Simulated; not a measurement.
# What PBE and PBE0 cost for Sn4Se4

Sn4Se4 has 8 atoms, and is taken here with a charge of −1 and with spin multiplicity 2. A run at the PBE0-D4/def2-SVP level (232 basis functions) needed 2.4 min, on 4 threads of an Arm Neoverse V1. Every run below took under five minutes.

Neighbour distances: Sn–Se 2.78 Å. Single points, computed with an electronic-structure code. Settings: def2-SVP (232 functions); unrestricted; no search from other starts; core potential. Each one ran with 4 threads of an Arm Neoverse V1.
- PBE-D4 (started from an earlier run): 90 s; energy −10461.30871 hartree
- r²SCAN-D4 (started from an earlier run): 2.1 min; energy −10463.01814 hartree
- PBE0-D4: 2.4 min; energy −10461.62503 hartree

No ratio to PBE-D4 is drawn for r²SCAN-D4 or PBE0-D4, because of different settings or a start from an earlier run. The highest filled level lies above zero in at least one run, where the extra charge is then held only by the finite basis.

The PBE0-D4 run was launched with `dft run in.yaml --threads 4 --pin off --events-out ev --progress --plain --max-ram 6963MiB`.

Each time is the wall time of a single run on a shared host, where other jobs can slow it. The program was a development build of December 2026, and later builds may differ in speed. The results hold for the settings shown, and need not be converged.
